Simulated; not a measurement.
# Timings for CH5B2N: r²SCAN, CCSD(T) and more

CH5B2N (SMILES BN=BC) has 9 atoms, and is taken here as neutral and with spin multiplicity 1. A run at the CCSD(T)/def2-TZVP level (154 basis functions) took 31 s, on 2 threads of an Intel Xeon at 2.5 GHz (Skylake/Cascade Lake). Every run below took under a minute.

Neighbour distances: B–N 1.26 to 1.40 Å, B–C 1.53 Å, C–H 1.10 Å, B–H 1.21 Å. Single points, computed with an electronic-structure code. Each run used 2 threads of an Intel Xeon at 2.5 GHz (Skylake/Cascade Lake).
- PBE0 (def2-TZVPD, 193 functions; also forces): 7.5 s; energy −145.46764 hartree, HOMO–LUMO gap 6.15 eV, dipole 3.11 D
- CCSD(T) (def2-TZVP, 154 functions; 4 frozen orbitals): 31 s; energy −145.30935 hartree, correlation energy −0.61016 hartree

No ratio is drawn from the two times, since the runs differ in settings.

Another geometry was used too. Neighbour distances: B–N 1.26 to 1.38 Å, B–C 1.54 Å, C–H 1.09 Å, B–H 1.17 to 1.18 Å. Single point, computed with an electronic-structure code. Settings: def2-SVP (81 functions); no search from other starts. r²SCAN-D4 took 1.8 s on 2 threads of an Intel Xeon at 2.5 GHz (Skylake/Cascade Lake). Result: energy −145.40340 hartree, HOMO–LUMO gap 4.58 eV.

The CCSD(T)/def2-TZVP run was launched with `dft run input.yaml --threads 2 --pin off --max-ram 4350MiB --events-out events.jsonl --progress --plain --runs-dir runs`.

Each time is the wall time of a single run on a shared host, where other jobs can slow it. The program was a development build of December 2026, and later builds may differ in speed. Unless noted, its times include a search for a lower state from other starts. Results belong to these settings; their convergence is not shown here.
